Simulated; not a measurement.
# C4H12OSi at 12 levels of theory: results, times and hardware

C4H12OSi has 18 atoms, and is taken here as neutral and with spin multiplicity 1. A run at the CCSD(T)/def2-TZVPP level (365 basis functions) needed 8.5 s, on one NVIDIA H100 GPU and 4 threads of an AMD EPYC 7R13 (Zen 3).

Neighbour distances include: Si–C 1.87 Å, C–O 1.21 Å, C–C 1.50 Å, Si–H 1.49 Å. No bond of normal length joins CH6Si and C3H6O, which come within 2.55 Å. Single points, run with an electronic-structure code.

| Method | Basis | Energy (hartree) | Correlation energy (hartree) | HOMO–LUMO gap (eV) | Wall time | Hardware | Notes |
| --- | --- | --- | --- | --- | --- | --- | --- |
| LDA | def2-TZVPP (365 functions) | −521.22218 | – | – | 1.8 s | 1 × NVIDIA H100 + 4 threads, AMD EPYC 7R13 (Zen 3) |  |
| PBE-D4 | def2-TZVPP (365 functions) | −524.01265 | – | – | 2.0 s | 1 × NVIDIA H100 + 4 threads, AMD EPYC 7R13 (Zen 3) |  |
| B97M-V | def2-TZVPP (365 functions) | −524.37555 | – | – | 2.8 s | 1 × NVIDIA H100 + 4 threads, AMD EPYC 7R13 (Zen 3) |  |
| r²SCAN-D4 | def2-TZVPP (365 functions) | −524.30146 | – | – | 1.9 s | 1 × NVIDIA H100 + 4 threads, AMD EPYC 7R13 (Zen 3) |  |
| HF | STO-3G (46 functions) | −516.03700 | – | – | 0.26 s | 4 threads, AMD EPYC 7R13 (Zen 3) |  |
| B3LYP-D4 | def2-TZVPP (365 functions) | −524.52271 | – | – | 2.1 s | 1 × NVIDIA H100 + 4 threads, AMD EPYC 7R13 (Zen 3) |  |
| PBE0-D4 | def2-TZVPP (365 functions) | −524.06952 | – | 6.87 | 2.2 s | 1 × NVIDIA H100 + 4 threads, AMD EPYC 7R13 (Zen 3) |  |
| ωB97M-V | def2-TZVPP (365 functions) | −524.31750 | – | – | 3.8 s | 1 × NVIDIA H100 + 4 threads, AMD EPYC 7R13 (Zen 3) |  |
| PBE-QIDH | def2-TZVPP (365 functions) | −523.94271 | – | – | 4.3 s | 1 × NVIDIA H100 + 4 threads, AMD EPYC 7R13 (Zen 3) | 10 frozen orbitals |
| MP2 | def2-QZVPP (715 functions) | −523.51624 | −1.13311 | – | 4.6 s | 1 × NVIDIA H100 + 4 threads, AMD EPYC 7R13 (Zen 3) | 10 frozen orbitals |
| RPA@PBE | def2-TZVPP (365 functions) | −524.10181 | −1.80840 | – | 3.7 s | 1 × NVIDIA H100 + 4 threads, AMD EPYC 7R13 (Zen 3) | 10 frozen orbitals |
| CCSD(T) | def2-TZVPP (365 functions) | −523.53655 | −1.17367 | – | 8.5 s | 1 × NVIDIA H100 + 4 threads, AMD EPYC 7R13 (Zen 3) | 10 frozen orbitals |

No ratio to PBE-D4/def2-TZVPP is drawn for the higher levels, because of different settings or a GPU on a shared host.

The CCSD(T)/def2-TZVPP run was launched with `dft run in.yaml --threads 4 --pin off --events-out ev --progress --plain --max-ram 46080MiB --backend cuda --devices 0, --max-vram 37GiB`.

Each time is the wall time of a single run on a host shared with other jobs, which makes it rough. Other jobs may have used the GPU too. The times of the program are those of a development build of December 2026. Unless noted, its times include a search for a lower state from other starts. The results hold for the settings shown, and need not be converged.
